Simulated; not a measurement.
# How long does CCSD(T) take for B2Si?

B2Si has 3 atoms, and is taken here as neutral and with spin multiplicity 3, which need not be its ground state. A run at the CCSD(T)/def2-TZVPP level (104 basis functions) finished in 3.3 s, on 2 threads of an Arm Neoverse V2, building on an earlier run. Every run below took under ten seconds.

Neighbour distances: B–Si 1.90 Å, B–B 1.57 Å. Single points, computed with an electronic-structure code. Settings: unrestricted; no search from other starts. Each one ran with 2 threads of an Arm Neoverse V2.

| Method | Basis | Energy (hartree) | Correlation energy (hartree) | Wall time | Notes |
| --- | --- | --- | --- | --- | --- |
| PBE-D4 | def2-TZVP (99 functions) | −338.76299 | – | 0.95 s | started from an earlier run |
| r²SCAN-D4 | def2-TZVP (99 functions) | −338.92709 | – | 2.4 s | started from an earlier run |
| HF | 6-31G (31 functions) | −338.00872 | – | 0.15 s |  |
| B3LYP-D4 | def2-TZVP (99 functions) | −339.00507 | – | 1.3 s | started from an earlier run |
| r²SCAN0-D4 | def2-TZVP (99 functions) | −338.91479 | – | 2.7 s | started from an earlier run |
| ωB97M-V | def2-TZVP (99 functions) | −338.93349 | – | 9.0 s | started from an earlier run |
| MP2 | def2-TZVP (99 functions) | −338.33328 | −0.23595 | 0.60 s | 7 frozen orbitals; started from an earlier run |
| RPA@PBE | def2-TZVP (99 functions) | −338.53407 | −0.47324 | 1.3 s | 7 frozen orbitals; started from an earlier run |
| CCSD(T) | def2-TZVPP (104 functions) | −338.39113 | −0.29371 | 3.3 s | 7 frozen orbitals; started from an earlier run |

No ratio to PBE-D4/def2-TZVP is drawn for the higher levels, because of different settings or a start from an earlier run. ⟨S²⟩ of the unrestricted determinant reaches 2.48, against 2.00 for a pure spin state. The T1 diagnostic reaches 0.065, so coupled cluster is less dependable here than usual.

The CCSD(T)/def2-TZVPP run was launched with `dft run in.yaml --threads 2 --pin off --events-out ev --progress --plain --max-ram 4352MiB`.

Each time is the wall time of a single run on a shared host, where other jobs can slow it. The program was a development build of December 2026, and later builds may differ in speed. Results belong to these settings; their convergence is not shown here.
